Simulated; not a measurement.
ZrGa62O96: results and run times by method

The system is a supercell of composition ZrGa62O96 with a charge of −2 per cell. A run at the HSE06 level (159 atoms, 1×1×1 k mesh) needed 28 s, on one NVIDIA H100 GPU and 4 threads of an AMD EPYC 7R13 (Zen 3). Every run below took under a minute.

Cell: 159 atoms, edges of 12.456, 12.333 and 11.754 Å, angles of 90°, 103.7° and 90°, 11.03 Å³ per atom. Single points with forces, run with an electronic-structure code. Settings: no spin polarisation. Hardware for each run: one NVIDIA H100 GPU and 4 threads of an AMD EPYC 7R13 (Zen 3).

Method  Basis                         k mesh         Gap (eV)  Largest force (eV/Å)  Wall time
PBE     PAW (an earlier set), 420 eV  1×1×1 shifted  2.23      0.028                 3.7 s
r²SCAN  PAW (an earlier set), 500 eV  1×1×1          2.03      0.507                 6.6 s
HSE06   PAW (an earlier set), 420 eV  1×1×1          3.15      0.664                 28 s

No ratio to PBE is drawn for r²SCAN or HSE06, since the runs differ in settings.

Each time is the wall time of a single run on a shared host, where other jobs can slow it. Other jobs may have used the GPU too. The program was a development build of December 2026, and later builds may differ in speed. Gaps lie between the cell's highest filled and lowest empty level on the k mesh. The results hold for the settings shown, and need not be converged.
